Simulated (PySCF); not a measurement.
# C5H8F2GeO: results and run times by method

C5H8F2GeO (SMILES FC(F)O[CH]1C=C[CH2][GeH2]1) has 17 atoms, and is taken here as neutral and with spin multiplicity 1. An NMR calculation at the PBE0/pcSseg-1 level (217 basis functions) needed 99 s in PySCF, on 1 thread of an Arm Neoverse N1.

Neighbour distances include: Ge–C 1.97 to 2.00 Å, C–F 1.33 to 1.36 Å, C–O 1.35 to 1.43 Å, C–C 1.34 to 1.50 Å. NMR calculations, run with PySCF 2.14.0 (with in-house routines). Settings: pcSseg-1 (217 functions); density fitting. Each one ran with 1 thread of an Arm Neoverse N1.

| Method | Mean C shielding (ppm) | Mean H shielding (ppm) | HOMO–LUMO gap (eV) | Wall time | Notes |
| --- | --- | --- | --- | --- | --- |
| B97-2 | 85.8 | 26.99 | 7.01 | 78 s |  |
| PBE0 | 84.8 | 26.85 | 7.31 | 99 s | also field gradients and fields on a grid |

No ratio is drawn from the two times, since the runs differ in settings.

Times are wall-clock times, each measured once on a shared host, where other jobs can slow it. The results hold for the settings shown, and need not be converged.
